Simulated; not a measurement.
# Ge2S4 at 3 levels of theory: results, times and hardware

Ge2S4 has 6 atoms, and is taken here with a charge of −1 and with spin multiplicity 2. A run at the PBE0-D4/def2-TZVPD level (292 basis functions) took 24 s, on 4 threads of an Arm Neoverse V2. Every run below took under a minute.

Neighbour distances: Ge–S 2.23 to 2.52 Å, S–S 2.09 to 2.13 Å. Single points, run with an electronic-structure code. Settings: def2-TZVPD (292 functions); unrestricted; no search from other starts. Hardware for each run: 4 threads of an Arm Neoverse V2.

| Method | Energy (hartree) | Wall time | Notes |
| --- | --- | --- | --- |
| PBE-D4 | −5745.75507 | 9.5 s | started from an earlier run |
| r²SCAN-D4 | −5746.90451 | 29 s | started from an earlier run |
| PBE0-D4 | −5745.95844 | 24 s |  |

No ratio to PBE-D4 is drawn for r²SCAN-D4 or PBE0-D4, because of different settings or a start from an earlier run. The highest filled level lies above zero in at least one run, where the extra charge is then held only by the finite basis.

The PBE0-D4 run was launched with `dft run in.yaml --threads 4 --pin off --events-out ev --progress --plain --max-ram 4787MiB`.

Each time is the wall time of a single run on a host shared with other jobs, which makes it rough. The times of the program are those of a development build of December 2026. The results hold for the settings shown, and need not be converged.
